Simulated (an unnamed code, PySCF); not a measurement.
The cost of calculations on C7H12

C7H12 (SMILES CC1CC2CC2C1) has 19 atoms, and is taken here as neutral and with spin multiplicity 1. A run at the CCSD(T)/def2-SVP level (158 basis functions) needed 46 s in the unnamed code, on 4 threads of an Arm Neoverse V1.

Neighbour distances: C–C 1.51 to 1.56 Å, C–H 1.09 to 1.10 Å. Single points, run with the unnamed code. Each run used 4 threads of an Arm Neoverse V1.

Method   Basis                       Energy (hartree)  Correlation energy (hartree)  Wall time  Notes
MP2      def2-TZVPP (385 functions)  −273.31900        −1.19393                      12 s       7 frozen orbitals
CCSD(T)  def2-SVP (158 functions)    −272.93172        −1.09521                      46 s       7 frozen orbitals

No cost ratio is given, since the runs differ in settings.

Another geometry was used too. Neighbour distances: C–C 1.50 to 1.55 Å, C–H 1.08 to 1.09 Å. NMR calculation, computed with PySCF 2.14.0 (with in-house routines). Settings: pcSseg-1 (179 functions); density fitting; continuum solvent, cyclohexane; mPW1PW91. Result: mean C shielding 156.5 ppm, mean H shielding 30.48 ppm, HOMO–LUMO gap 9.08 eV.

Neighbour distances: C–C 1.50 to 1.55 Å, C–H 1.08 to 1.09 Å. Single point, run with the unnamed code. Settings: def2-SVP (158 functions); no search from other starts. r²SCAN-D4 took 2.5 s on 4 threads of an Arm Neoverse V1. Result: energy −273.57320 hartree.

The CCSD(T)/def2-SVP run was launched with:
    dft run input.yaml --threads 4 --pin off --max-ram 8700MiB --events-out events.jsonl --progress --plain --runs-dir runs

Each time is the wall time of a single run on a host shared with other jobs, which makes it rough. The times of the unnamed code are those of a development build of December 2026. Unless noted, its times include a search for a lower state from other starts. Results belong to these settings; their convergence is not shown here.
